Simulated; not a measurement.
How long does full CI take for CH2NO?

CH2NO has 5 atoms, and is taken here with a charge of −1 and with spin multiplicity 1. A run at the full CI/STO-3G level (17 basis functions) took 17 s, on 1 thread of an Arm Neoverse V2. Every run below took under a minute.

Neighbour distances: N–O 1.21 Å, C–N 1.25 Å, C–H 1.08 to 1.09 Å. Single points, computed with an electronic-structure code. Settings: STO-3G (17 functions). Each one ran with 1 thread of an Arm Neoverse V2.

Method    Energy (hartree)  Correlation energy (hartree)  Wall time  Notes
BLYP      −166.67653        –                             0.72 s
PBE       −166.56443        –                             0.72 s
r²SCAN    −166.68862        –                             1.6 s
HF        −165.82974        –                             0.08 s
B3LYP     −166.74262        –                             0.76 s
HSE06     −166.57974        –                             0.92 s
PBE0      −166.58761        –                             0.72 s
B2PLYP    −166.49030        –                             0.96 s     3 frozen orbitals
MP2       −165.96842        −0.13868                      0.08 s     3 frozen orbitals
RPA@PBE   −166.08204        −0.27040                      1.1 s      3 frozen orbitals
CCSD(T)   −166.00036        −0.17062                      0.12 s     3 frozen orbitals
CCSDT     −166.00167        −0.17193                      0.28 s     3 frozen orbitals
CCSDT(Q)  −166.00195        −0.17221                      0.32 s     3 frozen orbitals
CCSDTQ    −166.00195        −0.17221                      7.8 s      3 frozen orbitals
full CI   −166.00196        –                             17 s       3 frozen orbitals

With matching settings and hardware, RPA@PBE took about 0.64 times as long as r²SCAN, and full CI about 10 times. A ratio under one can come from fewer iterations or a quieter host. No ratio to r²SCAN is drawn for the other higher levels, because of different settings or a very short run. CCSDTQ lies 1.59 millihartree below CCSD(T).

The full CI run was launched with:
    dft run in.yaml --threads 1 --pin off --max-ram 2610MiB --events-out events.jsonl --progress --plain --runs-dir runs

Times are wall-clock times, each measured once on a host shared with other jobs, which makes it rough. The times of the program are those of a development build of December 2026. Unless noted, its times include a search for a lower state from other starts. The results hold for the settings shown, and need not be converged.
